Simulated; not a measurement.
# Timings for GeH4S: PBE, CCSDT(Q) and more

GeH4S has 6 atoms, and is taken here as neutral and with spin multiplicity 3, which need not be its ground state. A run at the CCSDT(Q)/cc-pVDZ level (65 basis functions) finished in 42 s, on 1 thread of an Intel Xeon 6975P-C (Granite Rapids). Every run below took under a minute.

Neighbour distances: Ge–H 1.53 Å, S–H 1.45 Å. No bond of normal length joins GeH3 and HS, which come within 1.93 Å. The geometry need not be a minimum. Single points, run with an electronic-structure code. Settings: cc-pVDZ (65 functions). Each run used 1 thread of an Intel Xeon 6975P-C (Granite Rapids).

| Method | Energy (hartree) | Correlation energy (hartree) | Wall time | Notes |
| --- | --- | --- | --- | --- |
| PBE | −2476.95554 | – | 7.0 s | unrestricted |
| r²SCAN | −2477.41485 | – | 29 s | unrestricted |
| HF | −2475.10425 | – | 3.9 s | unrestricted |
| B3LYP | −2477.52418 | – | 26 s | unrestricted |
| HSE06 | −2477.04206 | – | 9.5 s | unrestricted |
| PBE0 | −2477.04934 | – | 29 s | unrestricted |
| PBE-QIDH | −2476.55682 | – | 16 s | 19 frozen orbitals; unrestricted |
| MP2 | −2493.39391 | −0.22255 | 6.5 s | 19 frozen orbitals; restricted open-shell; scalar-relativistic |
| RPA@PBE | −2475.50416 | −0.43120 | 38 s | 19 frozen orbitals; unrestricted |
| SC-NEVPT2(4,4) | −2475.31894 | – | 4.6 s | frozen core; restricted open-shell |
| CCSD(T) | −2475.36870 | −0.26446 | 6.0 s | 19 frozen orbitals; unrestricted |
| CCSDT(Q) | −2475.37009 | −0.26584 | 42 s | 19 frozen orbitals; unrestricted |

No ratio to PBE is drawn for the higher levels, because of different settings or searches for a lower state. CCSDT(Q) lies 1.39 millihartree below CCSD(T).

The CCSDT(Q) run was launched with `dft run in.yaml --threads 1 --pin off --events-out ev --progress --plain --max-ram 2393MiB`.

Each time is the wall time of a single run on a host shared with other jobs, which makes it rough. The program was a development build of December 2026, and later builds may differ in speed. Unless noted, its times include a search for a lower state from other starts. The results hold for the settings shown, and need not be converged.
